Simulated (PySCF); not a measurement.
# What B97-2 and PBE0 cost for C7H6ClF3O

C7H6ClF3O (SMILES C#CC(Cl)=C(CCF)OC(F)F) has 18 atoms, and is taken here as neutral and with spin multiplicity 1. An NMR calculation at the PBE0/pcSseg-1 level (241 basis functions) took 2.7 min in PySCF, on 1 thread of an AMD EPYC.

Neighbour distances include: C–Cl 1.74 Å, C–F 1.33 to 1.38 Å, C–O 1.36 to 1.37 Å, C–C 1.21 to 1.52 Å. NMR calculations, computed with PySCF 2.14.0 (with in-house routines). Settings: density fitting.

| Method | Basis | Mean C shielding (ppm) | Mean H shielding (ppm) | HOMO–LUMO gap (eV) | Wall time | Hardware | Notes |
| --- | --- | --- | --- | --- | --- | --- | --- |
| B97-2 | pcSseg-2 (523 functions) | 83.7 | 27.10 | 5.25 | 2.3 min | 2 threads, AMD EPYC 7B13 (Zen 3) |  |
| PBE0 | pcSseg-1 (241 functions) | 84.9 | 26.76 | 5.61 | 2.7 min | 1 thread, AMD EPYC | continuum solvent, acetonitrile |

No cost ratio is given, since the runs differ in hardware and settings.

Times are wall-clock times, each measured once on a shared host, where other jobs can slow it. Results belong to these settings; their convergence is not shown here.
